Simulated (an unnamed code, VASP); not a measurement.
# Timings for Si48H16: PBE, HSE06 and more

The system is a slab of composition Si48H16. A run at the HSE06-D3(BJ) level (64 atoms, 1×1×1 k mesh) took 4.8 s in the unnamed code, on one NVIDIA H100 GPU and 4 threads of an AMD EPYC 7R13 (Zen 3).

Cell: 64 atoms, edges of 10.862, 10.862 and 23.428 Å, angles of 90°. Single points, computed with the unnamed code. Settings: a 1×1×1 k mesh; no spin polarisation. Each one ran with one NVIDIA H100 GPU and 4 threads of an AMD EPYC 7R13 (Zen 3).

| Method | Basis | Gap (eV) | Largest force (eV/Å) | Wall time | Notes |
| --- | --- | --- | --- | --- | --- |
| PBE | PAW, 420 eV | 0.33 | 0.359 | 1.9 s | also forces |
| revPBE-D3(BJ) | PAW, 420 eV | 0.35 | 0.327 | 1.8 s | also forces |
| r²SCAN | PAW, 500 eV | 0.47 | 0.476 | 3.2 s | also forces |
| HSE06-D3(BJ) | PAW, 420 eV | 0.85 | – | 4.8 s |  |

No ratio to PBE is drawn for r²SCAN or HSE06-D3(BJ), since the runs differ in settings. The gap is 0.52 eV wider with HSE06-D3(BJ) than with PBE.

Cell: 64 atoms, edges of 10.862, 10.862 and 23.428 Å, angles of 90°. Its atoms' positions may differ from those above. Single points with forces and stress, computed with VASP 6.6.1. Settings: plane waves to 400 eV with PAW (H, Si); a 1×1×1 k mesh; no spin polarisation; symmetry off.

| Method | Gap (eV) | Largest force (eV/Å) | Hardware | Notes |
| --- | --- | --- | --- | --- |
| PBE | – | 0.346 | 1 × NVIDIA H100 + 1 MPI rank, AMD EPYC 7R13 (Zen 3) |  |
| r²SCAN+rVV10 | – | 0.471 | 1 × NVIDIA H100 + 1 MPI rank, AMD EPYC 7R13 (Zen 3) |  |
| HSE06-D3(BJ) | 0.89 | 0.576 | 8 MPI ranks, Intel Xeon 6975P-C (Granite Rapids) | PRECFOCK = Fast |
| HSE06-D3(BJ) | 0.89 | 0.576 | 1 × NVIDIA H100 + 1 MPI rank, AMD EPYC 7R13 (Zen 3) | PRECFOCK = Fast |

Each step of the HSE06-D3(BJ) (VASP, GPU) run was launched with `mpirun -np 1 vasp_gam > vasp.out`.

Times are wall-clock times, each measured once on a shared host, where other jobs can slow it. Other jobs may have used the GPU too. The unnamed code was a development build of December 2026, and later builds may differ in speed. Gaps lie between the cell's highest filled and lowest empty level on the k mesh. The results hold for the settings shown, and need not be converged.
